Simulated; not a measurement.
# LiAlHCl at 6 levels of theory: results, times and hardware

LiAlHCl has 4 atoms, and is taken here as neutral and with spin multiplicity 1. A run at the CCSD(T)/def2-TZVPP level (117 basis functions) finished in 1.7 s, on 2 threads of an Arm Neoverse V2. Every run below took under ten seconds.

Neighbour distances include: Al–Cl 2.42 Å, Li–Cl 2.15 Å, Li–Al 2.81 Å, Al–H 1.82 Å. Single points, run with an electronic-structure code. Settings: def2-TZVPP (117 functions). Hardware for each run: 2 threads of an Arm Neoverse V2.

| Method | Energy (hartree) | Correlation energy (hartree) | HOMO–LUMO gap (eV) | Wall time | Notes |
| --- | --- | --- | --- | --- | --- |
| PBE-D4 | −710.49287 | – | – | 0.75 s |  |
| r²SCAN-D4 | −710.77339 | – | – | 1.8 s |  |
| B3LYP-D4 | −710.89480 | – | – | 1.1 s |  |
| PBE0-D4 | −710.55595 | – | 4.07 | 0.95 s |  |
| ωB97M-V | −710.79487 | – | – | 3.7 s |  |
| CCSD(T) | −709.89718 | −0.35660 | – | 1.7 s | 10 frozen orbitals |

At the same numerical settings on the same kind of machine, ωB97M-V took about 2.1 times as long as r²SCAN-D4, and CCSD(T) about as long. No ratio to r²SCAN-D4 is drawn for PBE0-D4, because of a very short run.

The CCSD(T) run was launched with `dft run in.yaml --threads 2 --pin off --events-out ev --progress --plain --max-ram 4352MiB`.

Times are wall-clock times, each measured once on a shared host, where other jobs can slow it. The times of the program are those of a development build of December 2026. Unless noted, its times include a search for a lower state from other starts. The results hold for the settings shown, and need not be converged.
